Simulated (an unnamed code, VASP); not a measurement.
# CmSe2: results and run times by method

The system is a crystal of composition CmSe2. A run at the HSE06 level (3 atoms, 6×6×4 k mesh) needed 4.0 min in the unnamed code, on 2 threads of an Arm Neoverse V1, building on an earlier run.

Cell: 3 atoms, space group P-3m1, edges of 4.296, 4.296 and 6.786 Å, angles of 90°, 90° and 120°, 36.15 Å³ per atom. Single points with forces, stress and populations, computed with the unnamed code. Settings: plane waves to 420 eV with PAW. Hardware for each run: 2 threads of an Arm Neoverse V1.
- PBE+U (8×8×4 mesh; U = 2 eV on Cm; no spin polarisation): 35 s; no gap, pressure −3.7 GPa, largest force 0.351 eV/Å
- HSE06 (6×6×4 mesh; spin-polarised; started from an earlier run; also fields on a grid): 4.0 min; no gap, pressure −0.6 GPa, largest force 0.062 eV/Å, net moment 6.00 μB

No ratio is drawn from the two times, since the runs differ in settings.

Another cell: 3 atoms, space group P-3m1, edges of 4.236, 4.236 and 6.350 Å, angles of 90°, 90° and 120°, 32.89 Å³ per atom. Single points with forces, stress and populations, computed with VASP 6.6.1. Settings: a 10×10×6 k mesh.
- PBE+SOC (plane waves to 500 eV with PAW (Cm, Se); noncollinear spin): pressure −2.7 GPa, largest force 0.408 eV/Å
- r²SCAN (plane waves to 800 eV with PAW (Cm, Se); spin-polarised; also fields on a grid): no gap, pressure −2.0 GPa, largest force 0.220 eV/Å, net moment 0.52 μB

The HSE06 run was launched with `dft run input.yaml --threads 2 --pin off --max-ram 3072MiB --backend cpu --events-out ev --progress --plain --runs-dir out`.

Times are wall-clock times, each measured once on a shared host, where other jobs can slow it. The unnamed code was a development build of December 2026, and later builds may differ in speed. With spin, its times can include a search for a lower state. Some runs may not have reached the lowest state. Results belong to these settings; their convergence is not shown here.
